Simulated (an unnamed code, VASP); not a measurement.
What r²SCAN cost for Rb2KWF6

The system is a crystal of composition Rb2KWF6. A run at the r²SCAN level (10 atoms, 4×4×4 k mesh) took 11 s in the unnamed code, on 1 thread of an Intel Xeon Platinum 8488C (Sapphire Rapids).

Starting cell: 10 atoms, space group Fm-3m, edges of 6.358 Å, angles of 60°, 18.18 Å³ per atom. Relaxation of cell and atoms, run with VASP 6.6.1. Settings: plane waves to 600 eV with PAW (F, K_sv, Rb_sv, W_sv); a 5×5×5 k mesh; no spin polarisation; PBE. Result: relaxed volume 19.56 Å³/atom, no gap.

Another cell: 10 atoms, space group Fm-3m, edges of 6.329 Å, angles of 60°, 17.93 Å³ per atom. Single point with forces and stress, computed with the unnamed code. Settings: plane waves to 500 eV with PAW; a 4×4×4 k mesh; no spin polarisation. r²SCAN took 11 s on 1 thread of an Intel Xeon Platinum 8488C (Sapphire Rapids). Result: no gap, pressure 2.0 GPa, largest force 0.198 eV/Å.

The r²SCAN run was launched with:
    dft run input.yaml --threads 1 --pin off --max-ram 2560MiB --backend cpu --events-out ev --progress --plain --runs-dir out

Each time is the wall time of a single run on a host shared with other jobs, which makes it rough. The times of the unnamed code are those of a development build of December 2026. The results hold for the settings shown, and need not be converged.
